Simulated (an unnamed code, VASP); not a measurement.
# The cost of calculations on Ba7Ti7AlO24

The system is a supercell of composition Ba7Ti7AlO24 with a charge of −1 per cell. A run at the r²SCAN level (39 atoms, 1×1×1 shifted k mesh) took 71 min in VASP, with 1 MPI rank on a virtual AMD Turin.

Cell: 39 atoms, edges of 7.940 Å, angles of 90°, 12.84 Å³ per atom. Single points with forces and stress, computed with VASP 6.6.1. Settings: a 1×1×1 shifted k mesh; no spin polarisation; symmetry off. Hardware for each run: 1 MPI rank on a virtual AMD Turin.

| Method | Basis | Gap (eV) | Largest force (eV/Å) | Wall time |
| --- | --- | --- | --- | --- |
| PBEsol | PAW (Al, Ba_sv, O, Ti_sv), 520 eV | none | 0.173 | 19 min |
| r²SCAN | PAW (Al, Ba_sv, O, Ti_sv), 580 eV | none | 0.319 | 71 min |

No cost ratio is given, since the runs differ in settings. The time of r²SCAN includes a first step with PBE, which took 25 min. A busy host probably lengthened the runs of PBEsol and r²SCAN.

The cell is the same as above. Single point with forces, populations and analysis of states, run with the unnamed code. Settings: plane waves to 500 eV with PAW; a 1×1×1 shifted k mesh; no spin polarisation; symmetry off. r²SCAN result: no gap, largest force 0.120 eV/Å.

Each step of the r²SCAN (VASP) run was launched with `mpirun -np 1 vasp_std > vasp.out`.

Each time is the wall time of a single run on a shared host, where other jobs can slow it. The unnamed code was a development build of December 2026. The 1×1×1 mesh is coarse, and a denser one would cost more. Results belong to these settings; their convergence is not shown here.
